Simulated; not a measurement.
# What PBEsol and HSE06 cost for Li32CCl31

The system is a supercell of composition Li32CCl31 with a charge of −2 per cell. A run at the HSE06 level (64 atoms, 1×1×1 shifted k mesh) finished in 20 s, on one NVIDIA GB200 GPU and 8 threads of an Arm Neoverse V2. Every run below took under a minute.

Cell: 64 atoms, edges of 10.133 Å, angles of 90°, 16.26 Å³ per atom. Single point with forces, populations and analysis of states, computed with an electronic-structure code. Settings: plane waves to 420 eV with PAW; a 1×1×1 shifted k mesh; spin-polarised; symmetry off. HSE06 took 20 s on one NVIDIA GB200 GPU and 8 threads of an Arm Neoverse V2. Result: largest force 0.080 eV/Å.

At one k point in this cell, the results of HSE06 may be off.

Starting cell: 64 atoms, edges of 10.133 Å, angles of 90°, 16.26 Å³ per atom. Its atoms' positions may differ from those above. Relaxation of the atoms, computed with an electronic-structure code. Further output: populations. Settings: plane waves to 420 eV with PAW; a 1×1×1 shifted k mesh; spin-polarised; symmetry off. PBEsol took 5.9 s on one NVIDIA GB200 GPU and 8 threads of an Arm Neoverse V2. Result: gap 0.55 eV, net moment 1.00 μB.

The HSE06 run was launched with `dft run in.yaml --threads 8 --pin off --max-ram 118750MiB --runs-dir r --events-out ev --progress --plain --backend cuda --devices 0, --max-vram 170GiB`.

Times are wall-clock times, each measured once on a host shared with other jobs, which makes it rough. Other jobs may have used the GPU too. The times of the program are those of a development build of December 2026. With spin, its times can include a search for a lower state. Gaps lie between the cell's highest filled and lowest empty level on the k mesh. Results belong to these settings; their convergence is not shown here.
